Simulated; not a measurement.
# CSi3 at 10 levels of theory: results, times and hardware

CSi3 has 4 atoms, and is taken here as neutral and with spin multiplicity 5, which need not be its ground state. A run at the CCSD(T)/def2-TZVPP level (157 basis functions) took 30 s, on 4 threads of an Arm Neoverse V2, building on an earlier run. Every run below took under a minute.

Neighbour distances: Si–Si 2.38 to 2.43 Å, Si–C 1.81 Å. Single points, computed with an electronic-structure code. Settings: unrestricted; no search from other starts. Each one ran with 4 threads of an Arm Neoverse V2.

| Method | Basis | Energy (hartree) | Correlation energy (hartree) | Wall time | Notes |
| --- | --- | --- | --- | --- | --- |
| PBE-D4 | def2-TZVP (142 functions) | −905.90196 | – | 1.9 s | started from an earlier run |
| revPBE-D4 | def2-TZVP (142 functions) | −906.21487 | – | 2.2 s | started from an earlier run |
| r²SCAN-D4 | def2-TZVP (142 functions) | −906.27693 | – | 5.5 s | started from an earlier run |
| HF | STO-3G (32 functions) | −893.90794 | – | 0.15 s |  |
| B3LYP-D4 | def2-TZVP (142 functions) | −906.42648 | – | 2.7 s | started from an earlier run |
| LC-ωPBE | def2-TZVP (142 functions) | −906.01390 | – | 5.0 s | started from an earlier run |
| PBE0-D4 | def2-TZVP (142 functions) | −905.96774 | – | 3.4 s | started from an earlier run |
| MP2 | def2-TZVP (142 functions) | −904.85108 | −0.38070 | 1.6 s | 16 frozen orbitals; started from an earlier run |
| RPA@PBE | def2-TZVP (142 functions) | −905.13837 | −0.73602 | 2.6 s | 16 frozen orbitals; started from an earlier run |
| CCSD(T) | def2-TZVPP (157 functions) | −904.93446 | −0.46385 | 30 s | 16 frozen orbitals; started from an earlier run |

No ratio to PBE-D4/def2-TZVP is drawn for the higher levels, because of different settings or a start from an earlier run. ⟨S²⟩ of the unrestricted determinant reaches 6.38, against 6.00 for a pure spin state. The T1 diagnostic reaches 0.059, so coupled cluster is less dependable here than usual.

The CCSD(T)/def2-TZVPP run was launched with `dft run in.yaml --threads 4 --pin off --events-out ev --progress --plain --max-ram 3916MiB`.

Times are wall-clock times, each measured once on a shared host, where other jobs can slow it. The times of the program are those of a development build of December 2026. Results belong to these settings; their convergence is not shown here.
